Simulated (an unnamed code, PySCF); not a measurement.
CH9GeNOSi at 4 levels of theory: results, times and hardware

CH9GeNOSi (SMILES C[NH][GeH2][O][SiH3]) has 14 atoms, and is taken here as neutral and with spin multiplicity 1. A run at the CCSD(T)/def2-SVP level (137 basis functions) took 20 s in the unnamed code, on 4 threads of an Arm Neoverse V2.

Neighbour distances include: Ge–O 1.80 Å, Ge–N 1.82 Å, Si–O 1.66 Å, C–N 1.45 Å. Single points, computed with the unnamed code. Hardware for each run: 4 threads of an Arm Neoverse V2.

Method   Basis                       Energy (hartree)  Correlation energy (hartree)  Wall time  Notes
MP2      def2-TZVPP (309 functions)  −2537.88840       −1.01348                      6.9 s      17 frozen orbitals
CCSD(T)  def2-SVP (137 functions)    −2537.20461       −0.90811                      20 s       17 frozen orbitals

No cost ratio is given, since the runs differ in settings.

Another geometry was used too. Neighbour distances include: Ge–O 1.73 Å, Ge–N 1.81 Å, Si–O 1.62 Å, C–N 1.45 Å. TDDFT calculation with polarisability, run with PySCF 2.14.0 (with in-house routines). Settings: def2-SVPD (197 functions); density fitting; PBE0 (6 singlets and 2 triplets). Result: lowest singlet excitation 5.74 eV, HOMO–LUMO gap 6.90 eV.

Another geometry was used too. Neighbour distances include: Ge–O 1.74 Å, Ge–N 1.81 Å, Si–O 1.62 Å, C–N 1.46 Å. Single point, computed with the unnamed code. Settings: def2-SVP (137 functions); no search from other starts. r²SCAN-D4 took 1.7 s on 4 threads of an Arm Neoverse V2. Result: energy −2539.42439 hartree.

The CCSD(T)/def2-SVP run was launched with:
    dft run input.yaml --threads 4 --pin off --max-ram 7830MiB --events-out events.jsonl --progress --plain --runs-dir runs

Times are wall-clock times, each measured once on a host shared with other jobs, which makes it rough. The times of the unnamed code are those of a development build of December 2026. Unless noted, its times include a search for a lower state from other starts. Results belong to these settings; their convergence is not shown here.
